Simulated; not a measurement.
BH3S: results and run times by method

BH3S has 5 atoms, and is taken here as neutral and with spin multiplicity 1. A run at the CCSD(T)/cc-pVTZ level (106 basis functions) took 3.6 s, on 1 thread of an Intel Xeon at 2.7 GHz. Every run below took under ten seconds.

Neighbour distances: B–S 1.59 Å, B–H 1.14 Å. No bond of normal length joins H, H and BHS, which come within 0.78 Å. Single points, run with an electronic-structure code. Settings: cc-pVTZ (106 functions). Each run used 1 thread of an Intel Xeon at 2.7 GHz.

Method      Energy (hartree)  Correlation energy (hartree)  Wall time  Notes
PBE-D3(BJ)  −424.62601        –                             0.87 s
SVWN5       −423.15307        –                             0.56 s
B97M-V      −424.75729        –                             3.6 s
B3LYP       −424.87701        –                             1.2 s
LC-ωPBE     −424.70275        –                             1.3 s
ωB97X-V     −424.77538        –                             5.4 s
CCSD(T)     −424.30495        −0.33830                      3.6 s      6 frozen orbitals

At the same numerical settings on the same kind of machine, B3LYP took about 0.33 times as long as B97M-V. A ratio under one can come from fewer iterations or a quieter host. No ratio to B97M-V is drawn for CCSD(T), since the runs differ in settings.

The CCSD(T) run was launched with:
    dft run molecule.yaml --threads 1 --pin off --max-ram 2610MiB --events-out events.jsonl --progress --plain --runs-dir runs

Times are wall-clock times, each measured once on a shared host, where other jobs can slow it. The times of the program are those of a development build of December 2026. Unless noted, its times include a search for a lower state from other starts. Results belong to these settings; their convergence is not shown here.
